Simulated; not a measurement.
# The cost of calculations on TaN2H3F2

TaN2H3F2 has 8 atoms, and is taken here as neutral and with spin multiplicity 1. A run at the CCSD(T)/def2-SVP level (103 basis functions) took 14 s, on 2 threads of an Arm Neoverse V2. Every run below took under a minute.

Neighbour distances include: Ta–F 1.89 Å, Ta–N 1.77 Å, N–N 1.33 Å, Ta–H 1.76 Å. Single points, run with an electronic-structure code. Settings: core potential. Each one ran with 2 threads of an Arm Neoverse V2.
- MP2 (def2-TZVPP, 222 functions; 4 frozen orbitals): 3.9 s; energy −367.51047 hartree, correlation energy −1.33850 hartree
- CCSD(T) (def2-SVP, 103 functions; 4 frozen orbitals): 14 s; energy −366.80577 hartree, correlation energy −1.04586 hartree

No ratio is drawn from the two times, since the runs differ in settings.

The CCSD(T)/def2-SVP run was launched with `dft run input.yaml --threads 2 --pin off --max-ram 5220MiB --events-out events.jsonl --progress --plain --runs-dir runs`.

Times are wall-clock times, each measured once on a host shared with other jobs, which makes it rough. The program was a development build of December 2026, and later builds may differ in speed. Unless noted, its times include a search for a lower state from other starts. Results belong to these settings; their convergence is not shown here.
